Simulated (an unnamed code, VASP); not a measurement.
What r²SCAN cost for CdCSb2

The system is a crystal of composition CdCSb2. A relaxation of cell and atoms at the r²SCAN+rVV10 level (8 atoms, 6×4×4 k mesh) finished in 3.6 min in the unnamed code, on 4 threads of an Arm Neoverse V1.

Starting cell: 8 atoms, space group Pmn2_1, edges of 3.788, 8.736 and 5.592 Å, angles of 90°, 23.13 Å³ per atom. Relaxation of cell and atoms, computed with the unnamed code. Further output: fields on a grid. Settings: plane waves to 500 eV with PAW; a 6×4×4 k mesh; no spin polarisation. r²SCAN+rVV10 took 3.6 min on 4 threads of an Arm Neoverse V1. Result: relaxed volume 23.54 Å³/atom, no gap.

The cell is the same as at the start above. Single point with forces and stress, run with VASP 6.6.1. Settings: plane waves to 600 eV with PAW (C, Cd, Sb); a 6×4×4 k mesh; no spin polarisation; PBEsol with 1 MPI rank on an AMD EPYC (Zen 5). Result: no gap, pressure 0.2 GPa, largest force 0.040 eV/Å.

The r²SCAN+rVV10 run was launched with:
    dft run input.yaml --threads 4 --pin off --max-ram 4608MiB --backend cpu --events-out ev --progress --plain --runs-dir out

Times are wall-clock times, each measured once on a shared host, where other jobs can slow it. The times of the unnamed code are those of a development build of December 2026. The results hold for the settings shown, and need not be converged.
